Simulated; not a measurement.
# What HF and r²SCAN cost for GeSiNH2

GeSiNH2 (SMILES N=[Si]=[GeH]) has 5 atoms, and is taken here as neutral and with spin multiplicity 2. A run at the r²SCAN-D4/def2-SVP level (74 basis functions) finished in 3.9 s, on 1 thread of an Arm Neoverse V1. Every run below took under ten seconds.

Neighbour distances: Ge–Si 2.30 Å, Si–N 1.61 Å, Ge–H 1.64 Å, N–H 1.00 Å. Single points, run with an electronic-structure code. Settings: unrestricted. Hardware for each run: 1 thread of an Arm Neoverse V1.

| Method | Basis | Energy (hartree) | Wall time | Notes |
| --- | --- | --- | --- | --- |
| r²SCAN-D4 | def2-SVP (74 functions) | −2421.92118 | 3.9 s | no search from other starts |
| HF | STO-3G (34 functions) | −2392.08603 | 1.8 s |  |

No cost ratio is given, since the runs differ in settings. ⟨S²⟩ of the unrestricted determinant reaches 1.17, against 0.75 for a pure spin state.

The r²SCAN-D4/def2-SVP run was launched with `dft run input.yaml --threads 1 --pin off --max-ram 2610MiB --events-out events.jsonl --progress --plain --runs-dir runs`.

Each time is the wall time of a single run on a shared host, where other jobs can slow it. The times of the program are those of a development build of December 2026. Unless noted, its times include a search for a lower state from other starts. Results belong to these settings; their convergence is not shown here.
